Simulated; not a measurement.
# The cost of calculations on As2Te4

As2Te4 has 6 atoms, and is taken here with a charge of −1 and with spin multiplicity 2. A run at the PBE0-D4/def2-TZVP level (296 basis functions) needed 29 s, on 4 threads of an AMD EPYC 7B13 (Zen 3). Every run below took under a minute.

Neighbour distances: Te–Te 2.75 Å, As–Te 2.59 Å, As–As 2.29 Å. Single points, run with an electronic-structure code. Settings: def2-TZVP (296 functions); unrestricted; no search from other starts; core potential. Each one ran with 4 threads of an AMD EPYC 7B13 (Zen 3).
- PBE-D4 (started from an earlier run): 11 s; energy −5543.42920 hartree
- r²SCAN-D4 (started from an earlier run): 23 s; energy −5544.49745 hartree
- PBE0-D4: 29 s; energy −5543.60455 hartree

No ratio to PBE-D4 is drawn for r²SCAN-D4 or PBE0-D4, because of different settings or a start from an earlier run. The highest filled level lies above zero in at least one run, where the extra charge is then held only by the finite basis.

The PBE0-D4 run was launched with `dft run in.yaml --threads 4 --pin off --events-out ev --progress --plain --max-ram 6963MiB`.

Times are wall-clock times, each measured once on a host shared with other jobs, which makes it rough. The times of the program are those of a development build of December 2026. The results hold for the settings shown, and need not be converged.
